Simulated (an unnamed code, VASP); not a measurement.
# How long does r²SCAN take for Al16?

The system is an interface cell of composition Al16. A relaxation of the atoms and part of the cell at the r²SCAN+rVV10 level (16 atoms, 10×10×3 k mesh) needed 4.1 min in the unnamed code, on 4 threads of an Intel Xeon Platinum 8488C (Sapphire Rapids).

Starting cell: 16 atoms, edges of 2.819, 6.303 and 16.937 Å, angles of 90°, 90° and 102.9°. Relaxation of the atoms and part of the cell, computed with the unnamed code. Settings: plane waves to 500 eV with PAW (an earlier set); a 10×10×3 k mesh; no spin polarisation. r²SCAN+rVV10 took 4.1 min on 4 threads of an Intel Xeon Platinum 8488C (Sapphire Rapids). Result: no gap.

Another structure of this composition, at the start: 16 atoms, edges of 2.857, 6.999 and 15.329 Å, angles of 90°. Relaxation of the atoms, run with VASP 6.6.1. Settings: plane waves to 450 eV with PAW (Al); a 12×6×4 k mesh; no spin polarisation; PBE. Result: no gap.

The r²SCAN+rVV10 run was launched with `dft run input.yaml --threads 4 --pin off --max-ram 10240MiB --backend cpu --events-out ev --progress --plain --runs-dir out`.

Each time is the wall time of a single run on a shared host, where other jobs can slow it. The times of the unnamed code are those of a development build of December 2026. The results hold for the settings shown, and need not be converged.
